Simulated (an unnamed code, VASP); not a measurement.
# Ag4Cl4: PBEsol and HSE06

The system is a slab of composition Ag4Cl4. A run at the HSE06 level (8 atoms, 4×4×1 k mesh) took 5.6 s in the unnamed code, on one NVIDIA GB200 GPU and 8 threads of an Arm Neoverse V2.

Cell: 8 atoms, edges of 3.852, 3.852 and 21.172 Å, angles of 90°. Single point with forces, populations and analysis of states, computed with the unnamed code. Settings: plane waves to 420 eV with PAW; a 4×4×1 k mesh; no spin polarisation. HSE06 took 5.6 s on one NVIDIA GB200 GPU and 8 threads of an Arm Neoverse V2. Result: gap 2.57 eV, largest force 0.232 eV/Å.

The cell is the same as above. Single point with forces and stress, run with VASP 6.6.1. Settings: plane waves to 400 eV with PAW (Ag, Cl); a 6×6×1 k mesh; no spin polarisation; PBEsol. Result: gap 0.93 eV, largest force 0.031 eV/Å.

The HSE06 run was launched with `dft run in.yaml --threads 8 --pin off --max-ram 118750MiB --runs-dir r --events-out ev --progress --plain --backend cuda --devices 0, --max-vram 170GiB`.

Times are wall-clock times, each measured once on a host shared with other jobs, which makes it rough. Other jobs may have used the GPU too. The unnamed code was a development build of December 2026, and later builds may differ in speed. Gaps lie between the cell's highest filled and lowest empty level on the k mesh. Results belong to these settings; their convergence is not shown here.
